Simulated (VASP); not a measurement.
# InGaN2 at 2 levels of theory: results, times and hardware

The system is an interface cell of composition InGaN2. A run at the HSE06 level (4 atoms, 4×4×2 k mesh) needed 9.0 min in VASP, with 1 MPI rank on an Intel Xeon (Emerald Rapids). Every run below took under ten minutes.

Cell: 4 atoms, edges of 3.537, 3.537 and 5.309 Å, angles of 90°, 90° and 120°. Single points with forces and stress, computed with VASP 6.6.1. Settings: plane waves to 520 eV with PAW (Ga_d, In_d, N); no spin polarisation. Each run used 1 MPI rank on an Intel Xeon (Emerald Rapids).
- PBEsol (6×6×4 mesh): 21 s; gap 0.19 eV, largest force 0.022 eV/Å
- HSE06 (4×4×2 mesh; also fields on a grid): 9.0 min; gap 1.24 eV, largest force 0.125 eV/Å

No cost ratio is given, since the runs differ in settings. The time of HSE06 includes a first step with PBE, which took 13 s.

Each step of the HSE06 run was launched with `mpirun -np 1 vasp_std > vasp.out`.

Each time is the wall time of a single run on a shared host, where other jobs can slow it. Gaps lie between the cell's highest filled and lowest empty level on the k mesh. Results belong to these settings; their convergence is not shown here.
